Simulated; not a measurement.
# How long does B3LYP take for TaNH4OF4?

TaNH4OF4 has 11 atoms, and is taken here as neutral and with spin multiplicity 1. A geometry optimisation at the B3LYP/def2-SVP level (136 basis functions) took 65 s, on 4 threads of an Arm Neoverse V1.

Neighbour distances at the start include: Ta–F 1.88 to 1.90 Å, Ta–O 1.99 Å, Ta–N 1.96 Å, F–H 0.93 Å. No bond of normal length joins TaNH3OF3 and HF, which come within 2.20 Å. Geometry optimisation, computed with an electronic-structure code. Settings: def2-SVP (136 functions); core potential. B3LYP took 65 s on 4 threads of an Arm Neoverse V1. Result: energy −588.69731 hartree, dipole 4.44 D.

Neighbour distances at the start include: Ta–F 1.88 to 1.91 Å, Ta–O 1.89 Å, Ta–N 2.11 Å, F–H 0.94 Å. No bond of normal length joins TaNH3OF3 and HF, which come within 2.18 Å. Geometry optimisation, run with an electronic-structure code. Settings: def2-SVP (136 functions); core potential. PBE-D4 took 45 s on 4 threads of an Arm Neoverse V2. Result: energy −588.26745 hartree, dipole 1.69 D.

The B3LYP run was launched with `dft run input.yaml --threads 4 --pin off --max-ram 5120MiB --backend cpu --events-out ev --progress --plain --runs-dir out`.

Times are wall-clock times, each measured once on a shared host, where other jobs can slow it. The program was a development build of December 2026, and later builds may differ in speed. Unless noted, its times include a search for a lower state from other starts. Results belong to these settings; their convergence is not shown here.
